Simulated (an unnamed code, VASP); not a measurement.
# Ga2AsP: results and run times by method

The system is an interface cell of composition Ga2AsP. A run at the HSE06 level (4 atoms, 4×4×2 k mesh) finished in 15 min in VASP, with 1 MPI rank on an AMD EPYC (Zen 5).

Cell: 4 atoms, edges of 4.002, 4.002 and 5.440 Å, angles of 90°. Single points with forces and stress, computed with VASP 6.6.1. Settings: plane waves to 400 eV with PAW (As, Ga_d, P); no spin polarisation.

| Method | k mesh | Gap (eV) | Largest force (eV/Å) | Wall time | Hardware | Notes |
| --- | --- | --- | --- | --- | --- | --- |
| PBEsol | 6×6×4 | 0.77 | 0.014 | 23 s | 1 MPI rank, Intel Xeon |  |
| HSE06 | 4×4×2 | 1.70 | 0.027 | 15 min | 1 MPI rank, AMD EPYC (Zen 5) | also fields on a grid |

No ratio is drawn from the two times, since the runs differ in hardware and settings. The time of HSE06 includes a first step with PBE, which took 14 s.

The cell is the same as above. Single point with forces, populations and analysis of states, run with the unnamed code. Settings: plane waves to 420 eV with PAW; a 4×4×2 k mesh; no spin polarisation. HSE06 result: gap 1.70 eV, largest force 0.024 eV/Å.

Each step of the HSE06 (VASP) run was launched with `mpirun -np 1 vasp_std > vasp.out`.

Each time is the wall time of a single run on a host shared with other jobs, which makes it rough. The unnamed code was a development build of December 2026. Gaps lie between the cell's highest filled and lowest empty level on the k mesh. Results belong to these settings; their convergence is not shown here.
